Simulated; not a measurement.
# K4H4: results and run times by method

K4H4 has 8 atoms, and is taken here as neutral and with spin multiplicity 1. A run at the CCSD(T)/def2-TZVP level (156 basis functions) needed 22 s, on 2 threads of an Intel Xeon 6975P-C (Granite Rapids), building on an earlier run.

Neighbour distances: K–K 3.77 Å, K–H 2.62 Å. Single points, run with an electronic-structure code. Settings: no search from other starts.

| Method | Basis | Energy (hartree) | Correlation energy (hartree) | HOMO–LUMO gap (eV) | Wall time | Hardware | Notes |
| --- | --- | --- | --- | --- | --- | --- | --- |
| PBE-D3(BJ)-ATM | STO-3G (56 functions) | −2376.49379 | – | – | 1.1 s | 4 threads, Arm Neoverse V1 | also forces |
| B97M-V | def2-TZVP (156 functions) | −2401.50377 | – | 3.43 | 11 s | 2 threads, Intel Xeon 6975P-C (Granite Rapids) | started from an earlier run |
| r²SCAN-D4 | def2-TZVP (156 functions) | −2401.92811 | – | 3.80 | 4.8 s | 2 threads, Intel Xeon 6975P-C (Granite Rapids) | started from an earlier run |
| HF | 6-31G (116 functions) | −2398.76488 | – | 7.63 | 1.1 s | 4 threads, Arm Neoverse V1 |  |
| HSE06-D4 | def2-TZVP (156 functions) | −2401.35653 | – | 3.81 | 3.7 s | 4 threads, Arm Neoverse V1 | started from an earlier run |
| PBE0-D4 | def2-TZVP (156 functions) | −2401.39204 | – | 4.47 | 3.3 s | 2 threads, Intel Xeon 6975P-C (Granite Rapids) | started from an earlier run |
| ωB97X-V | def2-TZVP (156 functions) | −2401.75676 | – | 7.72 | 13 s | 2 threads, Intel Xeon 6975P-C (Granite Rapids) | started from an earlier run |
| B2PLYP | def2-TZVP (156 functions) | −2401.45662 | – | – | 5.5 s | 2 threads, Intel Xeon 6975P-C (Granite Rapids) | 20 frozen orbitals; started from an earlier run |
| MP2 | def2-TZVP (156 functions) | −2399.62918 | −0.72249 | – | 1.9 s | 4 threads, Arm Neoverse V1 | 20 frozen orbitals; started from an earlier run |
| RPA@PBE | def2-TZVP (156 functions) | −2400.06447 | −1.18684 | – | 4.9 s | 2 threads, Intel Xeon 6975P-C (Granite Rapids) | 20 frozen orbitals; started from an earlier run |
| CCSD(T) | def2-TZVP (156 functions) | −2399.70958 | −0.80289 | – | 22 s | 2 threads, Intel Xeon 6975P-C (Granite Rapids) | 20 frozen orbitals; started from an earlier run |

No ratio to PBE-D3(BJ)-ATM/STO-3G is drawn for the higher levels, since the runs differ in hardware or settings. MP2/def2-TZVP gives 90 % of the correlation energy of CCSD(T)/def2-TZVP.

The CCSD(T)/def2-TZVP run was launched with `dft run in.yaml --threads 2 --pin off --events-out ev --progress --plain --max-ram 4352MiB`.

Each time is the wall time of a single run on a host shared with other jobs, which makes it rough. The program was a development build of December 2026, and later builds may differ in speed. Results belong to these settings; their convergence is not shown here.
